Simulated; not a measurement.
# Timings for C6Si4: PBE, CCSD(T) and more

C6Si4 has 10 atoms, and is taken here with a charge of +1 and with spin multiplicity 2. A run at the CCSD(T)/def2-SVP level (156 basis functions) took 1.7 min, on 4 threads of an Arm Neoverse V2, building on an earlier run. Every run below took under five minutes.

Neighbour distances: Si–Si 2.33 Å, Si–C 1.79 to 1.92 Å, C–C 1.32 to 1.47 Å. Single points, computed with an electronic-structure code. Settings: unrestricted; no search from other starts. Hardware for each run: 4 threads of an Arm Neoverse V2.

| Method | Basis | Energy (hartree) | Correlation energy (hartree) | Wall time | Notes |
| --- | --- | --- | --- | --- | --- |
| PBE-D4 | def2-TZVP (334 functions) | −1385.35547 | – | 24 s | started from an earlier run |
| LC-ωPBE | def2-TZVP (334 functions) | −1385.52846 | – | 34 s | started from an earlier run |
| PBE0-D4 | def2-TZVP (334 functions) | −1385.43368 | – | 35 s |  |
| CCSD(T) | def2-SVP (156 functions) | −1382.99090 | −1.14947 | 1.7 min | 26 frozen orbitals; started from an earlier run |

No ratio to PBE-D4/def2-TZVP is drawn for LC-ωPBE/def2-TZVP, PBE0-D4/def2-TZVP or CCSD(T)/def2-SVP, because of different settings or a start from an earlier run. ⟨S²⟩ of the unrestricted determinant reaches 1.19, against 0.75 for a pure spin state.

The CCSD(T)/def2-SVP run was launched with `dft run in.yaml --threads 4 --pin off --events-out ev --progress --plain --max-ram 4787MiB`.

Times are wall-clock times, each measured once on a shared host, where other jobs can slow it. The program was a development build of December 2026, and later builds may differ in speed. Results belong to these settings; their convergence is not shown here.
